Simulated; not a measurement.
# Timings for NaMgPH2: r²SCAN, CCSD(T) and more

NaMgPH2 (SMILES [Na][PH][MgH]) has 5 atoms, and is taken here as neutral and with spin multiplicity 1. A run at the CCSD(T)/def2-TZVPP level (134 basis functions) finished in 28 s, on 1 thread of an Arm Neoverse V2.

Neighbour distances: Mg–P 2.40 Å, Na–P 2.62 Å, P–H 1.44 Å, Mg–H 1.72 Å. Single points, computed with an electronic-structure code. Each run used 1 thread of an Arm Neoverse V2.
- PBE0 (def2-TZVPD, 131 functions; also forces): 4.5 s; energy −704.60192 hartree, HOMO–LUMO gap 3.38 eV, dipole 7.38 D
- CCSD(T) (def2-TZVPP, 134 functions; 7 frozen orbitals): 28 s; energy −703.96594 hartree, correlation energy −0.59024 hartree

No cost ratio is given, since the runs differ in settings.

Another geometry was used too. Neighbour distances: Mg–P 2.36 Å, Na–P 2.55 Å, P–H 1.38 Å, Mg–H 1.65 Å. Single point, computed with an electronic-structure code. Settings: def2-SVP (61 functions); no search from other starts. r²SCAN-D4 took 1.5 s on 1 thread of an Arm Neoverse V2. Result: energy −704.59958 hartree.

The CCSD(T)/def2-TZVPP run was launched with `dft run input.yaml --threads 1 --pin off --max-ram 2610MiB --events-out events.jsonl --progress --plain --runs-dir runs`.

Each time is the wall time of a single run on a host shared with other jobs, which makes it rough. The program was a development build of December 2026, and later builds may differ in speed. Unless noted, its times include a search for a lower state from other starts. The results hold for the settings shown, and need not be converged.
